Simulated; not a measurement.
# C5H8O3: results and run times by method

C5H8O3 (SMILES CC=C(O)OC=CO) has 16 atoms, and is taken here as neutral and with spin multiplicity 1. A run at the r²SCAN-D4/def2-SVP level (152 basis functions) finished in 2.9 s, on 2 threads of an Intel Xeon Platinum 8259CL (Cascade Lake). Every run below took under ten seconds.

Neighbour distances: C–O 1.36 to 1.39 Å, C–C 1.33 to 1.49 Å, O–H 0.97 Å, C–H 1.08 to 1.09 Å. Single points, computed with an electronic-structure code. Each run used 2 threads of an Intel Xeon Platinum 8259CL (Cascade Lake).
- r²SCAN-D4 (def2-SVP, 152 functions; no search from other starts): 2.9 s; energy −420.41764 hartree, HOMO–LUMO gap 5.16 eV
- HF (STO-3G, 48 functions): 0.60 s; energy −413.11671 hartree

No cost ratio is given, since the runs differ in settings.

The r²SCAN-D4/def2-SVP run was launched with `dft run input.yaml --threads 2 --pin off --max-ram 5220MiB --events-out events.jsonl --progress --plain --runs-dir runs`.

Each time is the wall time of a single run on a host shared with other jobs, which makes it rough. The program was a development build of December 2026, and later builds may differ in speed. Unless noted, its times include a search for a lower state from other starts. Results belong to these settings; their convergence is not shown here.
